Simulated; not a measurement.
# SrO2: results and run times by method

SrO2 has 3 atoms, and is taken here with a charge of −1 and with spin multiplicity 2. A run at the CCSD(T)/def2-TZVPPD level (120 basis functions) finished in 10 s, on 4 threads of an Arm Neoverse V2, building on an earlier run. Every run below took under a minute.

Neighbour distances: Sr–O 2.16 Å, O–O 1.48 Å. Single points, run with an electronic-structure code. Settings: unrestricted. Each run used 4 threads of an Arm Neoverse V2.

| Method | Basis | Energy (hartree) | Correlation energy (hartree) | Wall time | Notes |
| --- | --- | --- | --- | --- | --- |
| LDA | def2-TZVPD (113 functions) | −180.04333 | – | 0.70 s | no search from other starts; core potential; started from an earlier run |
| PBE-D4 | def2-TZVPD (113 functions) | −181.05614 | – | 1.1 s | no search from other starts; core potential; started from an earlier run |
| r²SCAN-D4 | def2-TZVPD (113 functions) | −181.13641 | – | 2.7 s | no search from other starts; core potential; started from an earlier run |
| HF | STO-3G (32 functions) | −3246.45742 | – | 0.20 s | no search from other starts |
| PBE0-D4 | def2-TZVPD (113 functions) | −181.02461 | – | 4.0 s | core potential; started from an earlier run |
| ωB97M-V | def2-TZVPD (113 functions) | −181.07829 | – | 4.7 s | no search from other starts; core potential; started from an earlier run; also forces |
| B2PLYP | def2-TZVPD (113 functions) | −181.02126 | – | 1.8 s | 2 frozen orbitals; no search from other starts; core potential; started from an earlier run |
| MP2 | def2-TZVPD (113 functions) | −180.74098 | −0.67301 | 0.60 s | 2 frozen orbitals; no search from other starts; core potential; started from an earlier run |
| RPA@PBE | def2-TZVPD (113 functions) | −181.02967 | −1.01366 | 1.6 s | 2 frozen orbitals; no search from other starts; core potential; started from an earlier run |
| CCSD(T) | def2-TZVPPD (120 functions) | −180.81925 | −0.74864 | 10 s | 2 frozen orbitals; no search from other starts; core potential; started from an earlier run |

No ratio to PBE-D4/def2-TZVPD is drawn for the higher levels, because of different settings or a start from an earlier run. The highest filled level lies above zero in at least one run, where the extra charge is then held only by the finite basis.

The CCSD(T)/def2-TZVPPD run was launched with `dft run in.yaml --threads 4 --pin off --events-out ev --progress --plain --max-ram 3916MiB`.

Each time is the wall time of a single run on a shared host, where other jobs can slow it. The times of the program are those of a development build of December 2026. Unless noted, its times include a search for a lower state from other starts. The results hold for the settings shown, and need not be converged.
